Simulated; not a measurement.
Timings for Si3H2OF: HF and r²SCAN

Si3H2OF (SMILES O=[Si]=[Si][SiH2]F) has 7 atoms, and is taken here as neutral and with spin multiplicity 2. A run at the r²SCAN-D4/def2-SVP level (92 basis functions) took 1.4 s, on 2 threads of an Intel Xeon 6975P-C (Granite Rapids). Every run below took under ten seconds.

Neighbour distances: Si–Si 2.22 to 2.32 Å, Si–F 1.63 Å, Si–O 1.51 Å, Si–H 1.47 Å. Single points, run with an electronic-structure code. Settings: unrestricted. Each one ran with 2 threads of an Intel Xeon 6975P-C (Granite Rapids).

Method     Basis                    Energy (hartree)  Wall time  Notes
r²SCAN-D4  def2-SVP (92 functions)  −1044.16590       1.4 s      no search from other starts
HF         STO-3G (39 functions)    −1029.73443       0.72 s

No cost ratio is given, since the runs differ in settings. ⟨S²⟩ of the unrestricted determinant reaches 1.16, against 0.75 for a pure spin state.

The r²SCAN-D4/def2-SVP run was launched with:
    dft run input.yaml --threads 2 --pin off --max-ram 4350MiB --events-out events.jsonl --progress --plain --runs-dir runs

Each time is the wall time of a single run on a shared host, where other jobs can slow it. The program was a development build of December 2026, and later builds may differ in speed. Unless noted, its times include a search for a lower state from other starts. The results hold for the settings shown, and need not be converged.
